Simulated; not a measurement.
# Timings for InBGeSiH4: HF and r²SCAN

InBGeSiH4 has 8 atoms, and is taken here as neutral and with spin multiplicity 1. A run at the r²SCAN-D4/def2-SVP level (110 basis functions) took 1.3 s, on 2 threads of an Intel Xeon 6975P-C (Granite Rapids). Every run below took under ten seconds.

Neighbour distances include: In–Si 2.84 Å, Ge–Si 2.35 Å, B–Ge 2.14 Å, Si–H 1.52 Å. Single points, run with an electronic-structure code. Each one ran with 2 threads of an Intel Xeon 6975P-C (Granite Rapids).
- r²SCAN-D4 (def2-SVP, 110 functions; no search from other starts; core potential): 1.3 s; energy −2583.47496 hartree, HOMO–LUMO gap 1.55 eV
- HF (STO-3G, 63 functions): 0.80 s; energy −8046.78221 hartree

No cost ratio is given, since the runs differ in settings.

The r²SCAN-D4/def2-SVP run was launched with `dft run input.yaml --threads 2 --pin off --max-ram 4350MiB --events-out events.jsonl --progress --plain --runs-dir runs`.

Times are wall-clock times, each measured once on a host shared with other jobs, which makes it rough. The times of the program are those of a development build of December 2026. Unless noted, its times include a search for a lower state from other starts. The results hold for the settings shown, and need not be converged.
